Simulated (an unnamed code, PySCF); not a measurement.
# PH: results and run times by method

PH has 2 atoms, and is taken here with a charge of −1 and with spin multiplicity 4, which need not be its ground state. A run at the full CI/aug-cc-pVDZ level (36 basis functions) needed 26 s in the unnamed code, on one NVIDIA H100 GPU and 2 threads of an AMD EPYC 7R13 (Zen 3). Every run below took under five minutes.

Neighbour distances: P–H 1.44 Å. Single points, computed with the unnamed code.

| Method | Basis | Energy (hartree) | Correlation energy (hartree) | Wall time | Hardware | Notes |
| --- | --- | --- | --- | --- | --- | --- |
| PBE | aug-cc-pVTZ (73 functions) | −341.70855 | – | 5.5 s | 1 thread, Arm Neoverse N1 | unrestricted |
| B97M-V | aug-cc-pVTZ (73 functions) | −341.78048 | – | 37 s | 1 thread, Arm Neoverse N1 | unrestricted |
| r²SCAN | aug-cc-pVTZ (73 functions) | −341.84012 | – | 7.5 s | 1 thread, Arm Neoverse N1 | unrestricted; also forces |
| HF | aug-cc-pVTZ (73 functions) | −341.26692 | – | 1.8 s | 1 thread, Arm Neoverse N1 | unrestricted |
| B3LYP | aug-cc-pVTZ (73 functions) | −341.89022 | – | 3.3 s | 1 thread, Arm Neoverse N1 | unrestricted |
| HSE06 | aug-cc-pVTZ (73 functions) | −341.73238 | – | 4.4 s | 1 thread, Arm Neoverse N1 | unrestricted |
| PBE0 | aug-cc-pVTZ (73 functions) | −341.73917 | – | 4.9 s | 1 thread, Arm Neoverse N1 | unrestricted; also forces |
| B2PLYP | aug-cc-pVTZ (73 functions) | −341.74151 | – | 8.0 s | 1 thread, Arm Neoverse N1 | 5 frozen orbitals; unrestricted |
| MP2 | aug-cc-pVDZ (36 functions) | −341.34231 | −0.10032 | 0.90 s | 1 thread, Arm Neoverse N1 | 5 frozen orbitals; restricted open-shell |
| RPA@PBE | aug-cc-pVTZ (73 functions) | −341.50208 | −0.24635 | 14 s | 1 thread, Arm Neoverse N1 | 5 frozen orbitals; unrestricted |
| FIC-NEVPT4(SD)(7,5) | 6-31++G** (29 functions) | −341.31335 | – | 0.72 s | 1 thread, Arm Neoverse V1 | frozen core; restricted open-shell |
| CCSD(T) | aug-cc-pVTZ (73 functions) | −341.41063 | −0.14371 | 23 s | 1 thread, Arm Neoverse N1 | 5 frozen orbitals; unrestricted; also forces |
| CCSDT(Q) | aug-cc-pVTZ (73 functions) | −341.41189 | −0.14497 | 1.7 min | 1 thread, Arm Neoverse N1 | 5 frozen orbitals; unrestricted |
| CCSDTQ | aug-cc-pVDZ (36 functions) | −341.37000 | −0.12156 | 10 s | 1 × NVIDIA H100 + 2 threads, AMD EPYC 7R13 (Zen 3) | 5 frozen orbitals; unrestricted |
| full CI | aug-cc-pVDZ (36 functions) | −341.36999 | – | 26 s | 1 × NVIDIA H100 + 2 threads, AMD EPYC 7R13 (Zen 3) | 5 frozen orbitals; restricted open-shell |

No ratio to PBE/aug-cc-pVTZ is drawn for the higher levels, because of different hardware or settings or searches for a lower state. The highest filled level lies above zero in at least one run, where the extra charge is then held only by the finite basis. CCSDT(Q)/aug-cc-pVTZ lies 1.26 millihartree below CCSD(T)/aug-cc-pVTZ.

Neighbour distances: P–H 1.44 Å. Single points, computed with PySCF 2.14.0 (with in-house routines). Settings: unrestricted. Each one ran with 1 thread of an Arm Neoverse V1.

| Method | Basis | Energy (hartree) | Correlation energy (hartree) | Notes |
| --- | --- | --- | --- | --- |
| HF | aug-cc-pVTZ (73 functions) | −341.26757 | – | density fitting |
| PBE0-D3(BJ) | ma-def2-TZVP (47 functions) | −341.70619 | – | density fitting |
| MP2 | aug-cc-pVTZ (73 functions) | −341.38049 | −0.11346 | 5 frozen orbitals |
| CCSD(T) | aug-cc-pVTZ (73 functions) | −341.41064 | −0.14361 | 5 frozen orbitals |

No ratio to HF/aug-cc-pVTZ is drawn for PBE0-D3(BJ)/ma-def2-TZVP, MP2/aug-cc-pVTZ or CCSD(T)/aug-cc-pVTZ, since the runs differ in settings. The highest filled level lies above zero in at least one run, where the extra charge is then held only by the finite basis. MP2/aug-cc-pVTZ gives 79 % of the correlation energy of CCSD(T)/aug-cc-pVTZ.

The full CI/aug-cc-pVDZ run was launched with `dft run in.yaml --threads 2 --pin off --events-out ev --progress --plain --max-ram 16896MiB --backend cuda --devices 0, --max-vram 18GiB`.

Times are wall-clock times, each measured once on a shared host, where other jobs can slow it. Other jobs may have used the GPU too. The unnamed code was a development build of December 2026, and later builds may differ in speed. Unless noted, its times include a search for a lower state from other starts. The results hold for the settings shown, and need not be converged.
